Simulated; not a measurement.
C4H4BClN2 at 3 levels of theory: results, times and hardware

C4H4BClN2 (SMILES Bc1ncncc1Cl) has 12 atoms, and is taken here as neutral and with spin multiplicity 1. A run at the CCSD(T)/def2-SVP level (136 basis functions) needed 13 s, on 2 threads of an Intel Xeon 6975P-C (Granite Rapids).

Neighbour distances include: C–Cl 1.72 Å, C–N 1.32 to 1.35 Å, C–C 1.40 to 1.41 Å, B–C 1.57 Å. Single points, run with an electronic-structure code. Each one ran with 2 threads of an Intel Xeon 6975P-C (Granite Rapids).

Method   Basis                       Energy (hartree)  Correlation energy (hartree)  Wall time  Notes
MP2      def2-TZVPP (315 functions)  −748.25477        −1.29160                      9.6 s      12 frozen orbitals
CCSD(T)  def2-SVP (136 functions)    −747.61085        −1.12864                      13 s       12 frozen orbitals

No cost ratio is given, since the runs differ in settings.

Another geometry was used too. Neighbour distances include: C–Cl 1.72 Å, C–N 1.31 to 1.34 Å, C–C 1.40 to 1.41 Å, B–C 1.56 Å. Single point, computed with an electronic-structure code. Settings: def2-SVP (136 functions); no search from other starts. r²SCAN-D4 took 1.5 s on 2 threads of an Intel Xeon 6975P-C (Granite Rapids). Result: energy −748.78970 hartree, HOMO–LUMO gap 2.51 eV.

The CCSD(T)/def2-SVP run was launched with:
    dft run input.yaml --threads 2 --pin off --max-ram 5220MiB --events-out events.jsonl --progress --plain --runs-dir runs

Each time is the wall time of a single run on a host shared with other jobs, which makes it rough. The program was a development build of December 2026, and later builds may differ in speed. Unless noted, its times include a search for a lower state from other starts. Results belong to these settings; their convergence is not shown here.
